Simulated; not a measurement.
How long does r²SCAN take for NaEuS2?

The system is a crystal of composition NaEuS2. A run at the r²SCAN level (4 atoms, 10×10×10 k mesh) needed 1.8 min, on 2 threads of an Arm Neoverse V2. Every run below took under five minutes.

Cell: 4 atoms, space group R-3m, edges of 7.028 Å, angles of 33.9°, 24.11 Å³ per atom. Single points with forces and stress, run with an electronic-structure code. Settings: a 10×10×10 k mesh. Each run used 2 threads of an Arm Neoverse V2.

Method  Basis        Gap (eV)  Pressure (GPa)  Largest force (eV/Å)  Net moment (μB)  Wall time  Notes
PBE     PAW, 420 eV  0.04      −1.8            0.307                 –                16 s       no spin polarisation
r²SCAN  PAW, 500 eV  none      −0.4            0.018                 6.00             1.8 min    spin-polarised; also populations and fields on a grid

No cost ratio is given, since the runs differ in settings.

The r²SCAN run was launched with:
    dft run input.yaml --threads 2 --pin off --max-ram 2662MiB --backend cpu --events-out ev --progress --plain --runs-dir out

Times are wall-clock times, each measured once on a host shared with other jobs, which makes it rough. The program was a development build of December 2026, and later builds may differ in speed. With spin, its times can include a search for a lower state. Gaps are read on the k mesh, which can miss the band edges. Results belong to these settings; their convergence is not shown here.
